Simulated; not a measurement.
Timings for SrSn3Te4: PBE and r²SCAN

The system is a crystal of composition SrSn3Te4. A run at the r²SCAN level (8 atoms, 6×6×6 k mesh) needed 47 s, on 2 threads of an Arm Neoverse V2. Every run below took under a minute.

Cell: 8 atoms, space group I4/mmm, edges of 7.936 Å, angles of 131.9°, 131.9° and 70.3°, 33.88 Å³ per atom. Single points with forces, stress and bands on a path, computed with an electronic-structure code. Settings: a 6×6×6 k mesh; no spin polarisation. Each one ran with 2 threads of an Arm Neoverse V2.

Method  Basis        Gap (eV)  Pressure (GPa)  Largest force (eV/Å)  Wall time
PBE     PAW, 420 eV  0.33      0.6             0.011                 21 s
r²SCAN  PAW, 500 eV  0.44      0.0             0.001                 47 s

No ratio is drawn from the two times, since the runs differ in settings.

The r²SCAN run was launched with:
    dft run input.yaml --threads 2 --pin off --max-ram 3686MiB --backend cpu --events-out ev --progress --plain --runs-dir out

Times are wall-clock times, each measured once on a host shared with other jobs, which makes it rough. The times of the program are those of a development build of December 2026. Gaps are read on the k mesh, which can miss the band edges. The results hold for the settings shown, and need not be converged.
